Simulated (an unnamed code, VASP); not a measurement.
# Timings for Si4C4H4: PBEsol and HSE06

The system is a slab of composition Si4C4H4. A run at the HSE06 level (12 atoms, 4×3×1 k mesh) needed 12 min in VASP, with 1 MPI rank on an Intel Xeon Platinum 8259CL (Cascade Lake).

Cell: 12 atoms, edges of 3.081, 4.357 and 20.121 Å, angles of 90°. Single points with forces and stress, computed with VASP 6.6.1. Settings: plane waves to 520 eV with PAW (C, H, Si); no spin polarisation.

| Method | k mesh | Gap (eV) | Largest force (eV/Å) | Wall time | Hardware | Notes |
| --- | --- | --- | --- | --- | --- | --- |
| PBEsol | 6×4×1 | 2.33 | 0.041 | 2.2 min | 1 MPI rank, Intel Xeon Platinum 8375C (Ice Lake) | also fields on a grid |
| HSE06 | 4×3×1 | 3.42 | 0.332 | 12 min | 1 MPI rank, Intel Xeon Platinum 8259CL (Cascade Lake) | PRECFOCK = Fast |

No ratio is drawn from the two times, since the runs differ in hardware and settings. The time of HSE06 includes a first step with PBE, which took 87 s. A busy host probably lengthened the run of HSE06.

The cell is the same as above. Single point with forces, populations and analysis of states, computed with the unnamed code. Settings: plane waves to 420 eV with PAW; a 4×3×1 k mesh; no spin polarisation. HSE06 result: gap 3.42 eV, largest force 0.365 eV/Å.

Each step of the HSE06 (VASP) run was launched with `mpirun -np 1 vasp_std > vasp.out`.

Each time is the wall time of a single run on a host shared with other jobs, which makes it rough. Gaps lie between the cell's highest filled and lowest empty level on the k mesh. The results hold for the settings shown, and need not be converged.
